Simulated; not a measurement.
# Al5As5 at 2 levels of theory: results, times and hardware

Al5As5 has 10 atoms, and is taken here as neutral and with spin multiplicity 3, which need not be its ground state. A run at the PBE0-D4/def2-SVP level (250 basis functions) finished in 26 s, on 4 threads of an Intel Xeon Platinum 8488C (Sapphire Rapids). Every run below took under a minute.

Neighbour distances: Al–As 2.29 to 2.34 Å, Al–Al 2.79 to 2.89 Å. Single points, run with an electronic-structure code. Settings: def2-SVP (250 functions); unrestricted; no search from other starts. Each one ran with 4 threads of an Intel Xeon Platinum 8488C (Sapphire Rapids).
- PBE-D4 (started from an earlier run): 9.0 s; energy −12387.68455 hartree
- PBE0-D4: 26 s; energy −12388.09416 hartree

No cost ratio is given, since the runs differ in settings.

The PBE0-D4 run was launched with `dft run in.yaml --threads 4 --pin off --events-out ev --progress --plain --max-ram 6963MiB`.

Each time is the wall time of a single run on a shared host, where other jobs can slow it. The program was a development build of December 2026, and later builds may differ in speed. The results hold for the settings shown, and need not be converged.
